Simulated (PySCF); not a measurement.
# The cost of calculations on C5H5N2

C5H5N2 (SMILES CCC(=C=[N-])C#N) has 12 atoms, and is taken here with a charge of −1 and with spin multiplicity 1. A run at the ωB97X-D3(BJ)/ma-def2-TZVP level (275 basis functions) finished in 18 s in PySCF, on 1 thread of an Arm Neoverse V1.

Neighbour distances: C–N 1.18 Å, C–C 1.40 to 1.53 Å, C–H 1.10 to 1.11 Å. Single points, run with PySCF 2.14.0 (with in-house routines). Settings: density fitting. Each one ran with 1 thread of an Arm Neoverse V1.
- HF (def2-TZVPP, 287 functions): 6.0 s; energy −301.26266 hartree, HOMO–LUMO gap 10.17 eV
- ωB97X-D3(BJ) (ma-def2-TZVP, 275 functions): 18 s; energy −303.29707 hartree, HOMO–LUMO gap 6.73 eV

No ratio is drawn from the two times, since the runs differ in settings.

Each time is the wall time of a single run on a shared host, where other jobs can slow it. The results hold for the settings shown, and need not be converged.
